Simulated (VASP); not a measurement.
# NiGa: results and run times by method

The system is a crystal of composition NiGa. A run at the HSE06 level (2 atoms, 4×4×4 k mesh) needed 5.7 min in VASP, with 1 MPI rank on an Intel Xeon Platinum 8488C (Sapphire Rapids). Every run below took under ten minutes.

Starting cell: 2 atoms, space group Pm-3m, edges of 2.886 Å, angles of 90°, 12.02 Å³ per atom. Relaxations of cell and atoms, computed with VASP 6.6.1. Settings: plane waves to 600 eV with PAW (Ga_d, Ni); a 14×14×14 k mesh; no spin polarisation.

| Method | Relaxed volume (Å³/atom) | Gap (eV) | Wall time | Hardware |
| --- | --- | --- | --- | --- |
| LDA | 11.50 | none | 42 s | 1 MPI rank, Intel Xeon |
| PBE | 12.44 | none | 36 s | 1 MPI rank, Intel Xeon Platinum 8559C (Emerald Rapids) |
| r²SCAN | 11.92 | none | 5.6 min | 1 MPI rank, Intel Xeon Platinum 8259CL (Cascade Lake) |

No ratio to PBE is drawn for r²SCAN, since the runs differ in hardware. The cell relaxes to 11.92 Å³ per atom with r²SCAN, against 12.44 with PBE. The time of r²SCAN includes a first step with PBE, which took 19 s.

Another cell: 2 atoms, space group Pm-3m, edges of 2.897 Å, angles of 90°, 12.15 Å³ per atom. Single points, run with VASP 6.6.1. Settings: plane waves to 520 eV with PAW (Ga_d, Ni); no spin polarisation.

| Method | k mesh | Gap (eV) | Pressure (GPa) | Wall time | Hardware | Notes |
| --- | --- | --- | --- | --- | --- | --- |
| PBE | 14×14×14 | none | 3.9 | 48 s | 1 MPI rank, Intel Xeon Platinum 8375C (Ice Lake) | also field gradients |
| HSE06 | 4×4×4 | none | −2.3 | 5.7 min | 1 MPI rank, Intel Xeon Platinum 8488C (Sapphire Rapids) |  |

No cost ratio is given, since the runs differ in hardware and settings. The time of HSE06 includes a first step with PBE, which took 3.6 s.

Each step of the HSE06 run was launched with `mpirun -np 1 vasp_std > vasp.out`.

Each time is the wall time of a single run on a shared host, where other jobs can slow it. The 4×4×4 mesh is coarse, and a denser one would cost more. The results hold for the settings shown, and need not be converged.
